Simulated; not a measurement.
# What PBE and CCSDT(Q) cost for CH2Hf

CH2Hf has 4 atoms, and is taken here as neutral and with spin multiplicity 7, which need not be its ground state. A run at the CCSDT(Q)/def2-SVP level (56 basis functions) finished in 2.3 min, on 1 thread of an Arm Neoverse V1. Every run below took under five minutes.

Neighbour distances: Hf–C 2.19 Å, C–H 1.10 Å. Single points, run with an electronic-structure code. Settings: core potential.

| Method | Basis | Energy (hartree) | Correlation energy (hartree) | Wall time | Hardware | Notes |
| --- | --- | --- | --- | --- | --- | --- |
| BLYP | def2-SVP (56 functions) | −86.83380 | – | 21 s | 1 thread, Arm Neoverse V1 | unrestricted |
| PBE | def2-SVP (56 functions) | −86.84879 | – | 21 s | 1 thread, Arm Neoverse V1 | unrestricted |
| r²SCAN | def2-SVP (56 functions) | −86.89577 | – | 60 s | 1 thread, Arm Neoverse V1 | unrestricted |
| HF | def2-SVP (56 functions) | −86.15939 | – | 3.5 s | 1 thread, Arm Neoverse V1 | unrestricted |
| B3LYP | def2-SVP (56 functions) | −86.89670 | – | 21 s | 1 thread, Arm Neoverse V1 | unrestricted |
| HSE06 | def2-SVP (56 functions) | −86.82375 | – | 23 s | 1 thread, Arm Neoverse V1 | unrestricted |
| PBE0 | def2-SVP (56 functions) | −86.82671 | – | 8.0 s | 1 thread, Arm Neoverse V1 | unrestricted |
| B2PLYP | def2-SVP (56 functions) | −86.64843 | – | 13 s | 1 thread, Arm Neoverse V1 | 5 frozen orbitals; unrestricted |
| MP2 | def2-SVP (56 functions) | −86.27998 | −0.12737 | 7.5 s | 1 thread, Arm Neoverse V1 | 5 frozen orbitals; restricted open-shell |
| RPA@PBE | def2-SVP (56 functions) | −86.43256 | −0.29341 | 23 s | 1 thread, Arm Neoverse V1 | 5 frozen orbitals; unrestricted |
| RPA@PBE | def2-TZVPP (115 functions) | −86.56903 | −0.37610 | 22 s | 1 × NVIDIA H100 + 2 threads, AMD EPYC 7R13 (Zen 3) | 5 frozen orbitals; unrestricted |
| MRCISD+Q(10,11) | def2-SVP (56 functions) | −86.30949 | – | 41 s | 1 thread, Arm Neoverse V1 | frozen core; restricted open-shell |
| CCSD(T) | def2-SVP (56 functions) | −86.31386 | −0.15447 | 56 s | 1 thread, Arm Neoverse V1 | 5 frozen orbitals; unrestricted |
| CCSDT(Q) | def2-SVP (56 functions) | −86.31478 | −0.15539 | 2.3 min | 1 thread, Arm Neoverse V1 | 5 frozen orbitals; unrestricted |

No ratio to PBE/def2-SVP is drawn for the higher levels, because of different hardware or settings or searches for a lower state. CCSDT(Q)/def2-SVP lies 0.92 millihartree below CCSD(T)/def2-SVP. The T1 diagnostic reaches 0.049, so coupled cluster is less dependable here than usual.

The CCSDT(Q)/def2-SVP run was launched with `dft run in.yaml --threads 1 --pin off --events-out ev --progress --plain --max-ram 2393MiB`.

Each time is the wall time of a single run on a shared host, where other jobs can slow it. Other jobs may have used the GPU too. The program was a development build of December 2026, and later builds may differ in speed. Unless noted, its times include a search for a lower state from other starts. Results belong to these settings; their convergence is not shown here.
